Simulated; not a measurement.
# The cost of calculations on CuIn2Se3I

The system is a crystal of composition CuIn2Se3I. A run at the HSE06 level (7 atoms, 4×4×2 k mesh) took 4.0 min, on 4 threads of an Arm Neoverse V2.

Cell: 7 atoms, space group Cm, edges of 7.255, 7.255 and 7.184 Å, angles of 99.4°, 99.4° and 33.1°, 29.06 Å³ per atom. Single points with forces, stress and bands on a path, computed with an electronic-structure code. Settings: no spin polarisation. Each run used 4 threads of an Arm Neoverse V2.
- PBE (plane waves to 420 eV with PAW; 6×6×4 mesh): 29 s; gap 0.26 eV, pressure 1.6 GPa, largest force 0.218 eV/Å
- r²SCAN (plane waves to 500 eV with PAW; 6×6×4 mesh; also fields on a grid): 45 s; gap 0.52 eV, pressure 0.0 GPa, largest force 0.004 eV/Å
- HSE06 (plane waves to 420 eV with PAW; 4×4×2 mesh): 4.0 min; gap 1.26 eV, pressure 0.2 GPa, largest force 0.316 eV/Å
- PBE0 (plane waves to 420 eV with PAW; 4×4×2 mesh): 4.2 min; gap 1.91 eV, pressure 0.1 GPa, largest force 0.336 eV/Å

No ratio to PBE is drawn for r²SCAN, HSE06 or PBE0, since the runs differ in settings.

Starting cell: 7 atoms, space group Cm, edges of 7.356, 7.356 and 7.255 Å, angles of 99.2°, 99.2° and 33°, 30.12 Å³ per atom. Relaxation of cell and atoms, run with an electronic-structure code. Settings: plane waves to 500 eV with PAW; a 6×6×4 k mesh; no spin polarisation. r²SCAN took 3.2 min on 4 threads of an Arm Neoverse V2. Result: relaxed volume 29.06 Å³/atom, gap 0.52 eV.

The HSE06 run was launched with `dft run input.yaml --threads 4 --pin off --max-ram 5529MiB --backend cpu --events-out ev --progress --plain --runs-dir out`.

Times are wall-clock times, each measured once on a shared host, where other jobs can slow it. The times of the program are those of a development build of December 2026. Gaps are read on the k mesh, which can miss the band edges. The results hold for the settings shown, and need not be converged.
